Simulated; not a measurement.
# How long does PBE0 take for C9H14BrN?

C9H14BrN (SMILES CCCC[n+]1ccccc1.[Br-]) has 25 atoms, and is taken here as neutral and with spin multiplicity 3, which need not be its ground state. A run at the PBE0-D4/def2-TZVP level (442 basis functions) took 79 s, on 4 threads of an Arm Neoverse V1. Every run below took under five minutes.

Neighbour distances: C–N 1.37 to 1.47 Å, C–C 1.37 to 1.53 Å, C–H 1.09 to 1.11 Å. No bond of normal length joins C9H14N and Br, which come within 2.49 Å. Single points, computed with an electronic-structure code. Settings: def2-TZVP (442 functions); unrestricted; no search from other starts. Each run used 4 threads of an Arm Neoverse V1.

| Method | Energy (hartree) | Wall time | Notes |
| --- | --- | --- | --- |
| PBE-D4 | −2979.44243 | 25 s | started from an earlier run |
| PBE0-D4 | −2979.57451 | 79 s |  |
| r²SCAN50-D3(BJ) | −2980.01483 | 2.2 min | density fitting |

No ratio to PBE-D4 is drawn for PBE0-D4 or r²SCAN50-D3(BJ), since the runs differ in settings.

The PBE0-D4 run was launched with `dft run in.yaml --threads 4 --pin off --events-out ev --progress --plain --max-ram 6963MiB`.

Each time is the wall time of a single run on a host shared with other jobs, which makes it rough. The program was a development build of December 2026, and later builds may differ in speed. Results belong to these settings; their convergence is not shown here.
